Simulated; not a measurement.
# How long does r²SCAN take for Sc5Al?

The system is a crystal of composition Sc5Al. A run at the r²SCAN level (6 atoms, 12×12×8 k mesh) needed 40 s, on 4 threads of an Intel Xeon 6975P-C (Granite Rapids).

Cell: 6 atoms, space group P-62m, edges of 5.591, 5.591 and 5.065 Å, angles of 90°, 90° and 120°, 22.85 Å³ per atom. Single points with forces and stress, computed with an electronic-structure code. Settings: no spin polarisation. Hardware for each run: 4 threads of an Intel Xeon 6975P-C (Granite Rapids).
- PBE (plane waves to 420 eV with PAW; 6×6×4 mesh): 1.1 s; no gap, pressure 0.0 GPa, largest force 0.009 eV/Å
- r²SCAN (plane waves to 500 eV with PAW; 12×12×8 mesh; also bands on a path, DOS, Bader charges, populations and fields on a grid): 40 s; no gap, pressure 0.1 GPa, largest force 0.097 eV/Å

No cost ratio is given, since the runs differ in settings.

The r²SCAN run was launched with `dft run input.yaml --threads 4 --pin off --max-ram 8192MiB --backend cpu --events-out ev --progress --plain --runs-dir out`.

Times are wall-clock times, each measured once on a host shared with other jobs, which makes it rough. The program was a development build of December 2026, and later builds may differ in speed. The results hold for the settings shown, and need not be converged.
